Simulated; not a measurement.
# Timings for Mg30Sn2O32: PBEsol and HSE06

The system is a supercell of composition Mg30Sn2O32. A run at the HSE06 level (64 atoms, 1×1×1 shifted k mesh) took 3.7 min, on 8 threads of an Arm Neoverse V1. Every run below took under five minutes.

Cell: 64 atoms, edges of 8.429 Å, angles of 90°, 9.36 Å³ per atom. Single point with forces, populations and analysis of states, computed with an electronic-structure code. Settings: plane waves to 420 eV with PAW; a 1×1×1 shifted k mesh; no spin polarisation; symmetry off. HSE06 took 3.7 min on 8 threads of an Arm Neoverse V1. Result: gap 3.71 eV, largest force 0.054 eV/Å.

Starting cell: 64 atoms, edges of 8.429 Å, angles of 90°, 9.36 Å³ per atom. Its atoms' positions may differ from those above. Relaxation of the atoms, run with an electronic-structure code. Further output: populations and fields on a grid. Settings: plane waves to 420 eV with PAW; a 1×1×1 shifted k mesh; no spin polarisation; symmetry off. PBEsol took 14 s on 8 threads of an Intel Xeon 6975P-C (Granite Rapids). Result: gap 2.61 eV.

The HSE06 run was launched with `dft run in.yaml --threads 8 --pin off --max-ram 13300MiB --runs-dir r --events-out ev --progress --plain`.

Times are wall-clock times, each measured once on a host shared with other jobs, which makes it rough. The program was a development build of December 2026, and later builds may differ in speed. Gaps lie between the cell's highest filled and lowest empty level on the k mesh. The 1×1×1 mesh is coarse, and a denser one would cost more. Results belong to these settings; their convergence is not shown here.
